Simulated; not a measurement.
# How long does CCSD(T) take for C2H3InNO?

C2H3InNO (SMILES [CH3][In][N]=C=O) has 8 atoms, and is taken here as neutral and with spin multiplicity 2. A run at the CCSD(T)/def2-SVP level (97 basis functions) needed 17 s, on 4 threads of an Arm Neoverse V2. Every run below took under a minute.

Neighbour distances include: In–N 2.08 Å, In–C 2.20 Å, C–O 1.17 Å, C–N 1.20 Å. Single points, run with an electronic-structure code. Settings: unrestricted; core potential. Each one ran with 4 threads of an Arm Neoverse V2.

| Method | Basis | Energy (hartree) | Correlation energy (hartree) | Dipole (D) | Wall time | Notes |
| --- | --- | --- | --- | --- | --- | --- |
| BLYP-D4 | def2-TZVPP (216 functions) | −398.15079 | – | – | 2.7 s |  |
| revPBE-D4 | def2-TZVPP (216 functions) | −398.23914 | – | – | 2.4 s |  |
| B97M-V | def2-TZVPP (216 functions) | −398.19478 | – | – | 12 s |  |
| r²SCAN-D4 | def2-TZVPP (216 functions) | −398.18846 | – | 4.33 | 6.5 s | also forces |
| BHLYP-D4 | def2-TZVPP (216 functions) | −398.03234 | – | – | 4.5 s |  |
| HSE06-D4 | def2-TZVPP (216 functions) | −397.97872 | – | – | 4.3 s |  |
| PBE0-D4 | def2-TZVPP (216 functions) | −397.99031 | – | – | 4.3 s |  |
| B2PLYP | def2-TZVPP (216 functions) | −397.85591 | – | – | 6.0 s | 8 frozen orbitals |
| MP2 | def2-TZVPP (216 functions) | −397.11975 | −1.00696 | – | 3.3 s | 8 frozen orbitals |
| RPA@PBE | def2-TZVPP (216 functions) | −397.57186 | −1.53142 | – | 7.0 s | 8 frozen orbitals |
| CCSD(T) | def2-SVP (97 functions) | −396.57624 | −0.71935 | – | 17 s | 8 frozen orbitals |

No ratio to BLYP-D4/def2-TZVPP is drawn for the higher levels, because of different settings or searches for a lower state.

The CCSD(T)/def2-SVP run was launched with `dft run in.yaml --threads 4 --pin off --events-out ev --progress --plain --max-ram 10444MiB`.

Each time is the wall time of a single run on a host shared with other jobs, which makes it rough. The times of the program are those of a development build of December 2026. Unless noted, its times include a search for a lower state from other starts. Results belong to these settings; their convergence is not shown here.
